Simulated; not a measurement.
# GeSiOCl at 3 levels of theory: results, times and hardware

GeSiOCl has 4 atoms, and is taken here with a charge of +1 and with spin multiplicity 1. A run at the CCSD(T)/def2-TZVPP level (163 basis functions) finished in 14 s, on 2 threads of an Intel Xeon 6975P-C (Granite Rapids).

Neighbour distances: Ge–O 1.69 Å, Si–Cl 2.06 Å, Si–O 1.80 Å. Single points, computed with an electronic-structure code. Each one ran with 2 threads of an Intel Xeon 6975P-C (Granite Rapids).

| Method | Basis | Energy (hartree) | Correlation energy (hartree) | HOMO–LUMO gap (eV) | Wall time | Notes |
| --- | --- | --- | --- | --- | --- | --- |
| PBE0 | def2-TZVPD (183 functions) | −2901.16287 | – | 3.87 | 3.6 s | also forces |
| CCSD(T) | def2-TZVPP (163 functions) | −2899.31891 | −0.76871 | – | 14 s | 20 frozen orbitals |

No cost ratio is given, since the runs differ in settings.

Another geometry was used too. Neighbour distances: Ge–O 1.62 Å, Si–Cl 1.96 Å, Si–O 1.80 Å. Single point, computed with an electronic-structure code. Settings: def2-SVP (82 functions); no search from other starts. r²SCAN-D4 took 0.76 s on 2 threads of an Intel Xeon 6975P-C (Granite Rapids). Result: energy −2901.05398 hartree, HOMO–LUMO gap 2.53 eV.

The CCSD(T)/def2-TZVPP run was launched with `dft run input.yaml --threads 2 --pin off --max-ram 4350MiB --events-out events.jsonl --progress --plain --runs-dir runs`.

Times are wall-clock times, each measured once on a shared host, where other jobs can slow it. The program was a development build of December 2026, and later builds may differ in speed. Unless noted, its times include a search for a lower state from other starts. The results hold for the settings shown, and need not be converged.
